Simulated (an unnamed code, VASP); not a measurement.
# How long does HSE03 take for MgPd?

The system is a crystal of composition MgPd. A run at the HSE03-D4 level (2 atoms, 4×4×4 k mesh) needed 6.0 min in VASP, with 1 MPI rank on an AMD EPYC 9R45 (Zen 5).

Cell: 2 atoms, space group Pm-3m, edges of 3.160 Å, angles of 90°, 15.78 Å³ per atom. Single points, run with VASP 6.6.1. Settings: no spin polarisation.
- PBE (plane waves to 550 eV with PAW (Mg_GW, Pd_GW); 8×8×8 mesh): 7.3 s with 1 MPI rank on an AMD EPYC 9R45 (Zen 5); no gap, pressure 2.4 GPa
- r²SCAN (plane waves to 520 eV with PAW (Mg, Pd); 4×4×4 mesh): 21 s with 1 MPI rank on an Intel Xeon Platinum 8259CL (Cascade Lake); no gap, pressure 0.9 GPa
- HSE03-D4 (plane waves to 500 eV with PAW (Mg, Pd); 4×4×4 mesh; PRECFOCK = Fast; also bands on a path): 6.0 min with 1 MPI rank on an AMD EPYC 9R45 (Zen 5); no gap, pressure 0.2 GPa

No ratio to PBE is drawn for r²SCAN or HSE03-D4, since the runs differ in hardware or settings. The times of r²SCAN and HSE03-D4 include a first step with PBE, which took 3.9 s and 2.8 s.

The starting cell is the same as above. Relaxations of cell and atoms, computed with the unnamed code. Settings: no spin polarisation.
- PBEsol (plane waves to 420 eV with PAW; 16×16×16 mesh): relaxed volume 15.52 Å³/atom, no gap
- r²SCAN (plane waves to 500 eV with PAW; 14×14×14 mesh): relaxed volume 15.68 Å³/atom, no gap

Each step of the HSE03-D4 run was launched with `mpirun -np 1 vasp_std > vasp.out`.

Times are wall-clock times, each measured once on a shared host, where other jobs can slow it. The unnamed code was a development build of December 2026. The 4×4×4 mesh is coarse, and a denser one would cost more. The results hold for the settings shown, and need not be converged.
